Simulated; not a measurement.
# How long does CCSD(T) take for C2H4AlI?

C2H4AlI (SMILES C=[CH][AlH][I]) has 8 atoms, and is taken here as neutral and with spin multiplicity 1. A run at the CCSD(T)/def2-SVP level (92 basis functions) took 29 s, on 1 thread of an AMD EPYC (Zen 3).

Neighbour distances include: Al–I 2.49 Å, Al–C 1.94 Å, C–C 1.35 Å, Al–H 1.58 Å. Single points, computed with an electronic-structure code. Settings: core potential. Each one ran with 1 thread of an AMD EPYC (Zen 3).
- PBE0 (def2-TZVPD, 212 functions; also forces): 31 s; energy −618.62157 hartree, HOMO–LUMO gap 5.69 eV, dipole 1.75 D
- MP2 (def2-TZVPP, 210 functions; 11 frozen orbitals): 23 s; energy −617.61454 hartree, correlation energy −0.89254 hartree
- CCSD(T) (def2-SVP, 92 functions; 11 frozen orbitals): 29 s; energy −617.04006 hartree, correlation energy −0.49808 hartree

No ratio to PBE0/def2-TZVPD is drawn for MP2/def2-TZVPP or CCSD(T)/def2-SVP, since the runs differ in settings.

Another geometry was used too. Neighbour distances include: Al–I 2.52 Å, Al–C 1.97 Å, C–C 1.34 Å, Al–H 1.53 Å. Single point, run with an electronic-structure code. Settings: def2-SVP (92 functions); no search from other starts; core potential. r²SCAN-D4 took 5.7 s on 1 thread of an AMD EPYC (Zen 3). Result: energy −618.67870 hartree.

The CCSD(T)/def2-SVP run was launched with `dft run input.yaml --threads 1 --pin off --max-ram 2610MiB --events-out events.jsonl --progress --plain --runs-dir runs`.

Times are wall-clock times, each measured once on a shared host, where other jobs can slow it. The times of the program are those of a development build of December 2026. Unless noted, its times include a search for a lower state from other starts. Results belong to these settings; their convergence is not shown here.
